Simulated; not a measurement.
# PtTl2C4N4 at 3 levels of theory: results, times and hardware

The system is a periodic cell of composition PtTl2C4N4. A run at the HSE06 level (22 atoms, 4×2×2 k mesh) finished in 6.2 min, on 6 threads of an Intel Xeon Platinum 8488C (Sapphire Rapids). Every run below took under ten minutes.

Cell: 22 atoms, space group P2_1/c, edges of 6.392, 7.331 and 9.939 Å, angles of 90°, 112.2° and 90°, 19.60 Å³ per atom. Single points with forces, stress, DOS, Bader charges, populations and fields on a grid, computed with an electronic-structure code. Settings: no spin polarisation. Each run used 6 threads of an Intel Xeon Platinum 8488C (Sapphire Rapids).

| Method | Basis | k mesh | Gap (eV) | Pressure (GPa) | Largest force (eV/Å) | Wall time | Notes |
| --- | --- | --- | --- | --- | --- | --- | --- |
| r²SCAN | PAW (an earlier set), 500 eV | 4×4×4 | 2.82 | 0.0 | 0.001 | 2.0 min | also bands on a path |
| HSE06 | PAW (an earlier set), 420 eV | 4×2×2 | 3.39 | 0.2 | 0.686 | 6.2 min | also bands on a path |
| PBE0 | PAW (an earlier set), 420 eV | 4×2×2 | 4.09 | 0.2 | 0.725 | 3.1 min |  |

No ratio to r²SCAN is drawn for HSE06 or PBE0, since the runs differ in settings.

Starting cell: 22 atoms, space group P2_1/c, edges of 6.325, 7.386 and 10.030 Å, angles of 90°, 112.6° and 90°, 19.66 Å³ per atom. Relaxation of cell and atoms, run with an electronic-structure code. Settings: plane waves to 500 eV with PAW (an earlier set); a 4×4×2 k mesh; no spin polarisation. r²SCAN took 2.3 min on 6 threads of an Intel Xeon Platinum 8488C (Sapphire Rapids). Result: relaxed volume 19.60 Å³/atom, gap 2.82 eV.

The HSE06 run was launched with `dft run input.yaml --threads 6 --pin off --max-ram 14336MiB --backend cpu --events-out ev --progress --plain --runs-dir out`.

Each time is the wall time of a single run on a shared host, where other jobs can slow it. The times of the program are those of a development build of December 2026. Gaps are read on the k mesh, which can miss the band edges. Results belong to these settings; their convergence is not shown here.
